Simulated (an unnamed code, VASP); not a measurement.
# Lu2GaN3: results and run times by method

The system is a crystal of composition Lu2GaN3. A relaxation of cell and atoms at the r²SCAN+rVV10 level (6 atoms, 12×12×4 k mesh) needed 2.9 min in the unnamed code, on 2 threads of an Arm Neoverse N1.

Starting cell: 6 atoms, space group P-3m1, edges of 3.255, 3.255 and 7.737 Å, angles of 90°, 90° and 120°, 11.83 Å³ per atom. Relaxation of cell and atoms, computed with the unnamed code. Settings: plane waves to 500 eV with PAW; a 12×12×4 k mesh; no spin polarisation. r²SCAN+rVV10 took 2.9 min on 2 threads of an Arm Neoverse N1. Result: relaxed volume 11.90 Å³/atom, gap 1.08 eV.

Starting cell: 6 atoms, space group P-3m1, edges of 3.285, 3.285 and 8.124 Å, angles of 90°, 90° and 120°, 12.65 Å³ per atom. Relaxation of cell and atoms, run with VASP 6.6.1. Settings: plane waves to 600 eV with PAW (Ga_d, Lu, N); a 9×9×4 k mesh; no spin polarisation; PBEsol. Result: relaxed volume 11.88 Å³/atom, gap 0.75 eV.

The r²SCAN+rVV10 run was launched with `dft run input.yaml --threads 2 --pin off --max-ram 2211MiB --backend cpu --events-out ev --progress --plain --runs-dir out`.

Times are wall-clock times, each measured once on a host shared with other jobs, which makes it rough. The unnamed code was a development build of December 2026, and later builds may differ in speed. Gaps are read on the k mesh, which can miss the band edges. Results belong to these settings; their convergence is not shown here.
